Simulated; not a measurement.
# What r²SCAN and CCSD(T) cost for CH6BGa

CH6BGa (SMILES [BH3-][Ga+][CH3]) has 9 atoms, and is taken here as neutral and with spin multiplicity 1. A run at the CCSD(T)/def2-TZVP level (146 basis functions) finished in 25 s, on 2 threads of an Arm Neoverse V1. Every run below took under a minute.

Neighbour distances: Ga–C 2.13 Å, Ga–B 2.19 Å, C–H 1.10 Å, B–H 1.19 Å. Single points, computed with an electronic-structure code. Each run used 2 threads of an Arm Neoverse V1.

| Method | Basis | Energy (hartree) | Wall time | Notes |
| --- | --- | --- | --- | --- |
| r²SCAN-D4 | def2-SVP (90 functions) | −1991.02735 | 1.4 s | no search from other starts |
| HF | STO-3G (34 functions) | −1966.06144 | 0.50 s |  |

No cost ratio is given, since the runs differ in settings.

Another geometry was used too. Neighbour distances: Ga–C 1.99 Å, Ga–B 2.05 Å, C–H 1.10 Å, B–H 1.22 Å. Single point, run with an electronic-structure code. Settings: def2-TZVP (146 functions). CCSD(T) (11 frozen orbitals) took 25 s on 2 threads of an Arm Neoverse V1. Result: energy −1989.84391 hartree, correlation energy −0.57116 hartree.

The CCSD(T)/def2-TZVP run was launched with `dft run input.yaml --threads 2 --pin off --max-ram 4350MiB --events-out events.jsonl --progress --plain --runs-dir runs`.

Times are wall-clock times, each measured once on a shared host, where other jobs can slow it. The times of the program are those of a development build of December 2026. Unless noted, its times include a search for a lower state from other starts. Results belong to these settings; their convergence is not shown here.
